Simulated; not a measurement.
# What PBE and RPA@PBE cost for VP2H6F4

VP2H6F4 has 13 atoms, and is taken here as neutral and with spin multiplicity 2. A run at the RPA@PBE/def2-TZVP level (279 basis functions) took 25 s, on 4 threads of an Arm Neoverse V1, building on an earlier run. Every run below took under five minutes.

Neighbour distances: V–P 2.77 Å, V–F 1.74 to 1.75 Å, P–H 1.42 Å. Single points, run with an electronic-structure code. Settings: unrestricted; no search from other starts. Each run used 4 threads of an Arm Neoverse V1.

| Method | Basis | Energy (hartree) | Correlation energy (hartree) | Dipole (D) | Wall time | Notes |
| --- | --- | --- | --- | --- | --- | --- |
| PBE-D4 | def2-TZVP (279 functions) | −2029.19632 | – | 5.25 | 11 s | started from an earlier run; also forces |
| r²SCAN-D4 | def2-TZVP (279 functions) | −2029.86966 | – | – | 24 s | started from an earlier run |
| HF | STO-3G (62 functions) | −2002.83018 | – | – | 1.0 s |  |
| PBE0-D4 | def2-TZVP (279 functions) | −2029.23547 | – | – | 87 s | started from an earlier run |
| PBE-QIDH | def2-TZVP (279 functions) | −2028.84987 | – | – | 40 s | 19 frozen orbitals; started from an earlier run |
| MP2 | def2-TZVP (279 functions) | −2027.70575 | −1.75844 | – | 25 s | 19 frozen orbitals; started from an earlier run |
| RPA@PBE | def2-TZVP (279 functions) | −2028.55984 | −2.81146 | – | 25 s | 19 frozen orbitals; started from an earlier run |

No ratio to PBE-D4/def2-TZVP is drawn for the higher levels, since the runs differ in settings.

The RPA@PBE/def2-TZVP run was launched with `dft run in.yaml --threads 4 --pin off --events-out ev --progress --plain --max-ram 4787MiB`.

Times are wall-clock times, each measured once on a host shared with other jobs, which makes it rough. The program was a development build of December 2026, and later builds may differ in speed. Results belong to these settings; their convergence is not shown here.
